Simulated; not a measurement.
# C6H4N2S: results and run times by method

C6H4N2S (SMILES N#Cc1cc[n+]([S-])cc1) has 13 atoms, and is taken here as neutral and with spin multiplicity 1. A run at the CCSD(T)/def2-SVP level (150 basis functions) finished in 44 s, on 4 threads of an Arm Neoverse V2. Every run below took under a minute.

Neighbour distances: N–S 1.70 Å, C–N 1.18 to 1.38 Å, C–C 1.38 to 1.43 Å, C–H 1.10 Å. Single points, computed with an electronic-structure code. Hardware for each run: 4 threads of an Arm Neoverse V2.
- MP2 (def2-TZVPP, 346 functions; 13 frozen orbitals): 16 s; energy −737.53151 hartree, correlation energy −1.49496 hartree
- CCSD(T) (def2-SVP, 150 functions; 13 frozen orbitals): 44 s; energy −736.83521 hartree, correlation energy −1.31638 hartree

No cost ratio is given, since the runs differ in settings.

Another geometry was used too. Neighbour distances: N–S 1.65 Å, C–N 1.15 to 1.36 Å, C–C 1.37 to 1.41 Å, C–H 1.08 Å. Single point, run with an electronic-structure code. Settings: def2-SVP (150 functions); no search from other starts. r²SCAN-D4 took 2.3 s on 4 threads of an Arm Neoverse V2. Result: energy −738.09714 hartree.

The CCSD(T)/def2-SVP run was launched with `dft run input.yaml --threads 4 --pin off --max-ram 7830MiB --events-out events.jsonl --progress --plain --runs-dir runs`.

Times are wall-clock times, each measured once on a host shared with other jobs, which makes it rough. The times of the program are those of a development build of December 2026. Unless noted, its times include a search for a lower state from other starts. Results belong to these settings; their convergence is not shown here.
